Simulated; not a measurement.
Timings for C3H5FOSi: PBE, CCSD(T) and more

C3H5FOSi (SMILES CC(F)=C1O[SiH2]1) has 11 atoms, and is taken here as neutral and with spin multiplicity 1. A run at the CCSD(T)/def2-TZVPP level (267 basis functions) took 3.9 min, on 4 threads of an Arm Neoverse V1.

Neighbour distances include: Si–O 1.69 Å, Si–C 1.76 Å, C–F 1.35 Å, C–O 1.42 Å. Single points, computed with an electronic-structure code. Hardware for each run: 4 threads of an Arm Neoverse V1.

Method     Basis                       Energy (hartree)  Correlation energy (hartree)  HOMO–LUMO gap (eV)  Dipole (D)  Wall time  Notes
PBE-D4     def2-TZVPP (267 functions)  −581.50212        –                             3.45                1.27        2.7 s      also forces
r²SCAN-D4  def2-TZVPP (267 functions)  −581.79690        –                             3.95                1.32        5.5 s      also forces
B3LYP-D4   def2-TZVPP (267 functions)  −582.00448        –                             5.06                1.49        5.0 s      also forces
PBE0-D4    def2-TZVPP (267 functions)  −581.53401        –                             5.51                –           3.2 s
ωB97X-V    def2-TZVPP (267 functions)  −581.82700        –                             9.84                –           8.5 s
B2PLYP     def2-TZVPP (267 functions)  −581.63951        –                             –                   –           6.5 s      10 frozen orbitals
MP2        def2-QZVPP (505 functions)  −581.00862        −1.16447                      –                   –           26 s       10 frozen orbitals
CCSD(T)    def2-TZVPP (267 functions)  −580.98182        −1.15993                      –                   –           3.9 min    10 frozen orbitals

With matching settings and hardware, r²SCAN-D4/def2-TZVPP took about 2.0 times as long as PBE-D4/def2-TZVPP, and B3LYP-D4/def2-TZVPP about 1.8 times. No ratio to PBE-D4/def2-TZVPP is drawn for the other higher levels, since the runs differ in settings.

The CCSD(T)/def2-TZVPP run was launched with:
    dft run in.yaml --threads 4 --pin off --events-out ev --progress --plain --max-ram 10444MiB

Times are wall-clock times, each measured once on a shared host, where other jobs can slow it. The program was a development build of December 2026, and later builds may differ in speed. Unless noted, its times include a search for a lower state from other starts. The results hold for the settings shown, and need not be converged.
